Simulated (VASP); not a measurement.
# PaS: results and run times by method

The system is a crystal of composition PaS. A run at the r²SCAN level (2 atoms, 10×10×10 k mesh) finished in 9.3 min in VASP, with 1 MPI rank on an AMD EPYC (Zen 3).

Cell: 2 atoms, space group Pm-3m, edges of 3.398 Å, angles of 90°, 19.61 Å³ per atom. Single points with populations, computed with VASP 6.6.1. Settings: a 10×10×10 k mesh; spin-polarised.
- LDA (plane waves to 500 eV with PAW (Pa, S); also fields on a grid): 48 s with 1 MPI rank on an Intel Xeon; no gap, pressure −7.4 GPa, net moment 0.00 μB
- PBEsol (plane waves to 500 eV with PAW (Pa, S); also fields on a grid): 69 s with 1 MPI rank on an Intel Xeon; no gap, pressure −5.6 GPa, net moment 0.01 μB
- r²SCAN (plane waves to 800 eV with PAW (Pa, S)): 9.3 min with 1 MPI rank on an AMD EPYC (Zen 3); no gap, pressure 0.9 GPa, net moment 0.02 μB

No ratio to LDA is drawn for r²SCAN, since the runs differ in hardware and settings. The time of r²SCAN includes a first step with PBE, which took 2.4 min.

Each step of the r²SCAN run was launched with `mpirun -np 1 vasp_std > vasp.out`.

Times are wall-clock times, each measured once on a shared host, where other jobs can slow it. Results belong to these settings; their convergence is not shown here.
